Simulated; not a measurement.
# GaAlPH5 at 2 levels of theory: results, times and hardware

GaAlPH5 (SMILES [AlH2][PH][GaH2]) has 8 atoms, and is taken here as neutral and with spin multiplicity 3, which need not be its ground state. A run at the PBE0/def2-TZVPD level (185 basis functions) needed 9.6 s, on 2 threads of an Intel Xeon 6975P-C (Granite Rapids). Every run below took under ten seconds.

Neighbour distances include: Ga–P 2.30 Å, Al–P 2.30 Å, Ga–H 1.57 Å, P–H 1.42 Å. Single point, run with an electronic-structure code. Settings: def2-TZVPD (185 functions); unrestricted. PBE0 took 9.6 s on 2 threads of an Intel Xeon 6975P-C (Granite Rapids). Result: energy −2511.02784 hartree.

Another geometry was used too. Neighbour distances include: Ga–P 2.28 Å, Al–P 2.29 Å, Ga–H 1.56 Å, P–H 1.43 Å. Single point, run with an electronic-structure code. Settings: def2-SVP (93 functions); unrestricted; no search from other starts. r²SCAN-D4 took 2.3 s on 2 threads of an Intel Xeon 6975P-C (Granite Rapids). Result: energy −2511.01938 hartree.

The PBE0/def2-TZVPD run was launched with `dft run input.yaml --threads 2 --pin off --max-ram 4350MiB --events-out events.jsonl --progress --plain --runs-dir runs`.

Each time is the wall time of a single run on a shared host, where other jobs can slow it. The times of the program are those of a development build of December 2026. Unless noted, its times include a search for a lower state from other starts. Results belong to these settings; their convergence is not shown here.
